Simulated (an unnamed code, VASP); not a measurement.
# MoRh: results and run times by method

The system is a crystal of composition MoRh. A relaxation of cell and atoms at the B3LYP level (2 atoms, 6×6×3 k mesh) finished in 51 s in the unnamed code, on 2 threads of an Arm Neoverse V1.

Starting cell: 2 atoms, space group P-6m2, edges of 2.795, 2.795 and 4.437 Å, angles of 90°, 90° and 120°, 15.01 Å³ per atom. Relaxations of cell and atoms, run with the unnamed code. Settings: no spin polarisation.

| Method | Basis | k mesh | Relaxed volume (Å³/atom) | Gap (eV) | Wall time | Hardware | Notes |
| --- | --- | --- | --- | --- | --- | --- | --- |
| PBE | PAW, 420 eV | 11×11×6 | 14.79 | none | 12 s | 2 threads, Arm Neoverse V1 | also fields on a grid |
| r²SCAN | PAW, 500 eV | 11×11×6 | 14.53 | none | 28 s | 2 threads, Arm Neoverse V1 |  |
| B3LYP | PAW, 420 eV | 6×6×3 | 14.93 | none | 51 s | 2 threads, Arm Neoverse V1 | also fields on a grid |
| PBE0 | PAW, 420 eV | 6×6×3 | 14.32 | none | 74 s | 1 × NVIDIA H100 + 2 threads, AMD EPYC 7R13 (Zen 3) | also fields on a grid |
| PBEsol0 | PAW, 420 eV | 6×6×3 | 14.02 | none | 55 s | 2 threads, Arm Neoverse V1 | also fields on a grid |

No ratio to PBE is drawn for the higher levels, since the runs differ in hardware or settings.

The cell is the same as at the start above. Single points with forces and stress, run with VASP 6.6.1. Settings: no spin polarisation.

| Method | Basis | k mesh | Gap (eV) | Pressure (GPa) |
| --- | --- | --- | --- | --- |
| PBE | PAW (Mo_sv, Rh_pv), 520 eV | 9×9×5 | none | −3.4 |
| r²SCAN | PAW (Mo_sv, Rh_pv), 550 eV | 6×6×4 | none | −7.7 |
| PBE0 | PAW (Mo_sv, Rh_pv), 400 eV | 6×6×4 | none | −14.1 |

The B3LYP run was launched with `dft run input.yaml --threads 2 --pin off --max-ram 5632MiB --backend cpu --events-out ev --progress --plain --runs-dir out`.

Each time is the wall time of a single run on a host shared with other jobs, which makes it rough. Other jobs may have used the GPU too. The unnamed code was a development build of December 2026, and later builds may differ in speed. The 6×6×3 mesh is coarse, and a denser one would cost more. Results belong to these settings; their convergence is not shown here.
